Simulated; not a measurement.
# Timings for C2H3Si: PBE, CCSD(T) and more

C2H3Si has 6 atoms, and is taken here with a charge of +1 and with spin multiplicity 1. A run at the CCSD(T)/def2-TZVPP level (146 basis functions) needed 7.0 s, on 2 threads of an Arm Neoverse N1. Every run below took under ten seconds.

Neighbour distances: Si–C 1.74 Å, C–C 1.38 Å, Si–H 1.47 Å, C–H 1.08 Å. Single points, computed with an electronic-structure code. Settings: def2-TZVPP (146 functions). Each one ran with 2 threads of an Arm Neoverse N1.

| Method | Energy (hartree) | Correlation energy (hartree) | HOMO–LUMO gap (eV) | Wall time | Notes |
| --- | --- | --- | --- | --- | --- |
| PBE-D4 | −366.90224 | – | – | 1.8 s |  |
| r²SCAN-D4 | −367.07676 | – | – | 3.9 s |  |
| B3LYP-D4 | −367.17971 | – | – | 2.4 s |  |
| PBE0-D4 | −366.93555 | – | 6.72 | 2.4 s |  |
| ωB97M-V | −367.10006 | – | – | 7.5 s |  |
| CCSD(T) | −366.52988 | −0.43841 | – | 7.0 s | 7 frozen orbitals |

At the same numerical settings on the same kind of machine, r²SCAN-D4 took about 2.2 times as long as PBE-D4, ωB97M-V about 4.1 times and CCSD(T) about 3.9 times.

The CCSD(T) run was launched with `dft run in.yaml --threads 2 --pin off --events-out ev --progress --plain --max-ram 4352MiB`.

Times are wall-clock times, each measured once on a shared host, where other jobs can slow it. The times of the program are those of a development build of December 2026. Unless noted, its times include a search for a lower state from other starts. The results hold for the settings shown, and need not be converged.
